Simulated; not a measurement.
# What PBE and HSE06 cost for ZnCSb2

The system is a crystal of composition ZnCSb2. A run at the HSE06 level (8 atoms, 4×4×4 k mesh) took 3.1 min, on one NVIDIA H100 GPU and 2 threads of an AMD EPYC 7R13 (Zen 3).

Cell: 8 atoms, space group I-42d, edges of 6.664 Å, angles of 129.6°, 129.6° and 74°, 21.39 Å³ per atom. Single points with forces, stress and bands on a path, run with an electronic-structure code. Settings: no spin polarisation.

| Method | Basis | k mesh | Gap (eV) | Pressure (GPa) | Largest force (eV/Å) | Wall time | Hardware | Notes |
| --- | --- | --- | --- | --- | --- | --- | --- | --- |
| PBE | PAW, 420 eV | 6×6×6 | 0.15 | 2.0 | 0.091 | 24 s | 2 threads, AMD EPYC 7R13 (Zen 3) | also fields on a grid |
| r²SCAN | PAW, 500 eV | 6×6×6 | 0.32 | 0.0 | 0.002 | 23 s | 2 threads, AMD EPYC 7R13 (Zen 3) |  |
| HSE06 | PAW, 420 eV | 4×4×4 | 0.86 | −0.5 | 0.294 | 3.1 min | 1 × NVIDIA H100 + 2 threads, AMD EPYC 7R13 (Zen 3) |  |

No ratio to PBE is drawn for r²SCAN or HSE06, since the runs differ in hardware or settings.

Starting cell: 8 atoms, space group I-42d, edges of 6.709 Å, angles of 129.4°, 129.4° and 74.4°, 22.00 Å³ per atom. Relaxation of cell and atoms, computed with an electronic-structure code. Further output: fields on a grid. Settings: plane waves to 500 eV with PAW; a 6×6×6 k mesh; no spin polarisation. r²SCAN took 87 s on 2 threads of an AMD EPYC 7R13 (Zen 3). Result: relaxed volume 21.39 Å³/atom, gap 0.32 eV.

The r²SCAN (relaxation) run was launched with `dft run input.yaml --threads 2 --pin off --max-ram 20275MiB --backend cpu --events-out ev --progress --plain --runs-dir out`.

Each time is the wall time of a single run on a host shared with other jobs, which makes it rough. Other jobs may have used the GPU too. The times of the program are those of a development build of December 2026. Gaps are read on the k mesh, which can miss the band edges. The results hold for the settings shown, and need not be converged.
